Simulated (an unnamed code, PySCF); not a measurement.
How long does full CI take for SiH5?

SiH5 has 6 atoms, and is taken here as neutral and with spin multiplicity 2. A run at the full CI/STO-3G level (14 basis functions) finished in 0.25 s in the unnamed code, on 1 thread of an Arm Neoverse V1.

Neighbour distances: Si–H 1.49 to 1.64 Å. Single points, computed with the unnamed code. Settings: STO-3G (14 functions); unrestricted. Each run used 1 thread of an Arm Neoverse V1.

Method    Energy (hartree)  Correlation energy (hartree)  Wall time  Notes
BLYP      −288.92750        –                             1.3 s
PBE       −288.79666        –                             1.3 s
r²SCAN    −288.94620        –                             3.6 s
HF        −288.31647        –                             0.08 s
B3LYP     −288.98107        –                             1.4 s
HSE06     −288.83076        –                             1.9 s
ωB97M-V   −288.95842        –                             18 s
B2PLYP    −288.79177        –                             1.4 s      5 frozen orbitals
MP2       −288.36630        −0.04983                      0.08 s     5 frozen orbitals
RPA@PBE   −288.44314        −0.14305                      1.6 s      5 frozen orbitals
CCSD(T)   −288.40081        −0.08434                      0.14 s     5 frozen orbitals
CCSDT     −288.40139        −0.08492                      0.32 s     5 frozen orbitals
CCSDT(Q)  −288.40139        −0.08493                      0.46 s     5 frozen orbitals
CCSDTQ    −288.40138        −0.08491                      7.8 s      5 frozen orbitals
full CI   −288.40138        –                             0.25 s     5 frozen orbitals

No ratio to PBE is drawn for the higher levels, because of different settings or searches for a lower state. CCSDTQ lies 0.57 millihartree below CCSD(T).

The geometry is the same as above. Single points, run with PySCF 2.14.0. Settings: STO-3G (14 functions); unrestricted. Each one ran with 1 thread of an Arm Neoverse V2.

Method   Energy (hartree)  Correlation energy (hartree)  Notes
PBE      −288.79666        –
r²SCAN   −288.94621        –
B3LYP    −288.98107        –
B2PLYP   −288.79177        –                             5 frozen orbitals
MP2      −288.36630        −0.04983                      5 frozen orbitals
CISD     −288.39597        −0.07950                      5 frozen orbitals
CCSD(T)  −288.40081        −0.08434                      5 frozen orbitals
CCSDT    −288.40139        −0.08492                      5 frozen orbitals

No ratio to PBE is drawn for the higher levels, because of a very short run. CCSDT lies 0.58 millihartree below CCSD(T).

The full CI run was launched with:
    dft run in.yaml --threads 1 --pin off --max-ram 2610MiB --events-out events.jsonl --progress --plain --runs-dir runs

Each time is the wall time of a single run on a shared host, where other jobs can slow it. The unnamed code was a development build of December 2026, and later builds may differ in speed. Unless noted, its times include a search for a lower state from other starts. Results belong to these settings; their convergence is not shown here.
